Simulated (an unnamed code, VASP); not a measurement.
# HgTe: results and run times by method

The system is a crystal of composition HgTe. A run at the HSE06 level (6 atoms, 6×6×2 k mesh) finished in 60 s in the unnamed code, on one NVIDIA H100 GPU and 2 threads of an AMD EPYC 7R13 (Zen 3).

Cell: 6 atoms, space group P3_221, edges of 4.563, 4.563 and 10.292 Å, angles of 90°, 90° and 120°, 30.93 Å³ per atom. Single points with forces, stress and bands on a path, run with the unnamed code. Settings: no spin polarisation.

| Method | Basis | k mesh | Gap (eV) | Pressure (GPa) | Largest force (eV/Å) | Wall time | Hardware | Notes |
| --- | --- | --- | --- | --- | --- | --- | --- | --- |
| PBE | PAW, 420 eV | 6×6×4 | 0.55 | 2.3 | 0.164 | 23 s | 2 threads, AMD EPYC 7R13 (Zen 3) |  |
| r²SCAN | PAW, 500 eV | 6×6×4 | 0.75 | 1.1 | 0.015 | 20 s | 2 threads, AMD EPYC 7R13 (Zen 3) |  |
| HSE06 | PAW, 420 eV | 6×6×2 | 1.02 | 0.8 | 0.124 | 60 s | 1 × NVIDIA H100 + 2 threads, AMD EPYC 7R13 (Zen 3) | also fields on a grid |
| PBE0 | PAW, 420 eV | 6×6×2 | 1.58 | 0.8 | 0.151 | 63 s | 1 × NVIDIA H100 + 2 threads, AMD EPYC 7R13 (Zen 3) | also fields on a grid |

No ratio to PBE is drawn for r²SCAN, HSE06 or PBE0, since the runs differ in hardware or settings.

Starting cell: 6 atoms, space group P3_221, edges of 4.663, 4.663 and 10.408 Å, angles of 90°, 90° and 120°, 32.66 Å³ per atom. Relaxations of cell and atoms, run with VASP 6.6.1. Settings: no spin polarisation.

| Method | Basis | k mesh | Relaxed volume (Å³/atom) | Gap (eV) |
| --- | --- | --- | --- | --- |
| PBE-D3(BJ) | PAW (Hg, Te), 600 eV | 8×8×4 | 30.37 | 0.39 |
| r²SCAN | PAW (Hg, Te), 550 eV | 6×6×4 | 32.72 | 0.90 |

Each step of the r²SCAN (VASP) run was launched with `mpirun -np 1 vasp_std > vasp.out`.

Times are wall-clock times, each measured once on a host shared with other jobs, which makes it rough. Other jobs may have used the GPU too. The unnamed code was a development build of December 2026, and later builds may differ in speed. Gaps are read on the k mesh, which can miss the band edges. Results belong to these settings; their convergence is not shown here.
